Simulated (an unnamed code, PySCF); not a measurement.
# What PBE cost for HfGeH3OI3

HfGeH3OI3 has 9 atoms, and is taken here as neutral and with spin multiplicity 1.

Neighbour distances include: Hf–I 2.71 Å, Hf–Ge 3.68 Å, Hf–O 1.88 Å, Ge–O 1.80 Å. Single points, run with the unnamed code. Settings: def2-TZVPP; core potential.

| Method | Energy (hartree) | Dipole (D) | Wall time | Hardware | Notes |
| --- | --- | --- | --- | --- | --- |
| LDA | −3090.45538 | 3.48 | 1.6 s | 8 threads, Intel Xeon 6975P-C (Granite Rapids) | also forces |
| PBE-D4 | −3095.11653 | 3.39 | 2.5 s | 8 threads, Intel Xeon 6975P-C (Granite Rapids) | also forces |
| B97M-V | −3095.07804 | 3.19 | 8.3 s | 8 threads, Intel Xeon 6975P-C (Granite Rapids) | also forces |
| r²SCAN-D4 | −3095.85832 | 3.45 | 4.0 s | 8 threads, Intel Xeon 6975P-C (Granite Rapids) | also forces |
| B3LYP-D4 | −3095.89166 | 3.44 | 7.0 s | 8 threads, Intel Xeon 6975P-C (Granite Rapids) | also forces |
| PBE0-D4 | −3095.21740 | 3.45 | 6.0 s | 8 threads, Intel Xeon 6975P-C (Granite Rapids) | also forces |
| ωB97M-V | −3095.25004 | 3.58 | 12 s | 8 threads, Intel Xeon 6975P-C (Granite Rapids) | also forces |
| B2PLYP | −3094.50947 | – | 7.4 s | 8 threads, Intel Xeon 6975P-C (Granite Rapids) |  |
| MP2 | −3092.11373 | – | 6.7 s | 8 threads, Intel Xeon 6975P-C (Granite Rapids) |  |
| CCSD(T) | −3092.08563 | – | 21 s | 1 × NVIDIA H100 + 2 threads, AMD EPYC 7R13 (Zen 3) |  |

On like hardware and at like settings, r²SCAN-D4 took about 1.6 times as long as PBE-D4, and ωB97M-V about 5.0 times. No ratio to PBE-D4 is drawn for B2PLYP, MP2 or CCSD(T), since the runs differ in hardware or settings.

Neighbour distances include: Hf–I 2.71 Å, Hf–Ge 3.68 Å, Hf–O 1.88 Å, Ge–O 1.80 Å. Single points, run with PySCF 2.14.0. Settings: def2-TZVPP (327 functions); density fitting; core potential. Hardware for each run: 2 threads of an Intel Xeon 6975P-C (Granite Rapids).

| Method | Energy (hartree) | HOMO–LUMO gap (eV) | Dipole (D) | Notes |
| --- | --- | --- | --- | --- |
| PBE-D4 | −3095.11660 | 3.85 | 3.39 |  |
| r²SCAN-D4 | −3095.85836 | 4.29 | 3.45 |  |
| ωB97M-V | −3095.25021 | 9.52 | 3.58 |  |
| PBE-QIDH | −3094.18392 | – | – | 27 frozen orbitals |

The PBE-QIDH run was launched with `python input.py`.

Times are wall-clock times, each measured once on a host shared with other jobs, which makes it rough. Other jobs may have used the GPU too. The unnamed code was a development build of December 2026, and later builds may differ in speed. Unless noted, its times include a search for a lower state from other starts. The results hold for the settings shown, and need not be converged.
